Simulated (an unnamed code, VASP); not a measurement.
# KAlTe2: results and run times by method

The system is a crystal of composition KAlTe2. A run at the PBE0 level (8 atoms, 2×2×2 k mesh) took 8.9 min in VASP, with 1 MPI rank on an Intel Xeon Platinum 8488C (Sapphire Rapids).

Starting cell: 8 atoms, space group I4/mcm, edges of 7.062 Å, angles of 104.1°, 104.1° and 120.8°, 32.88 Å³ per atom. Relaxation of cell and atoms, computed with the unnamed code. Settings: plane waves to 420 eV with PAW; a 6×6×6 k mesh; no spin polarisation. PBE result: relaxed volume 33.51 Å³/atom, gap 1.72 eV.

Another cell: 8 atoms, space group I4/mcm, edges of 6.908 Å, angles of 105.4°, 105.4° and 118°, 31.19 Å³ per atom. Single point with forces and stress, run with VASP 6.6.1. Settings: plane waves to 400 eV with PAW (Al, K_sv, Te); a 2×2×2 k mesh; no spin polarisation. PBE0 took 8.9 min with 1 MPI rank on an Intel Xeon Platinum 8488C (Sapphire Rapids). Result: gap 2.93 eV, pressure −1.5 GPa, largest force 1.003 eV/Å.

The forces show that the atoms are well away from equilibrium. The time of PBE0 includes a first step with PBE, which took 30 s.

Each step of the PBE0 run was launched with `mpirun -np 1 vasp_std > vasp.out`.

Each time is the wall time of a single run on a shared host, where other jobs can slow it. Gaps are read on the k mesh, which can miss the band edges. The results hold for the settings shown, and need not be converged.
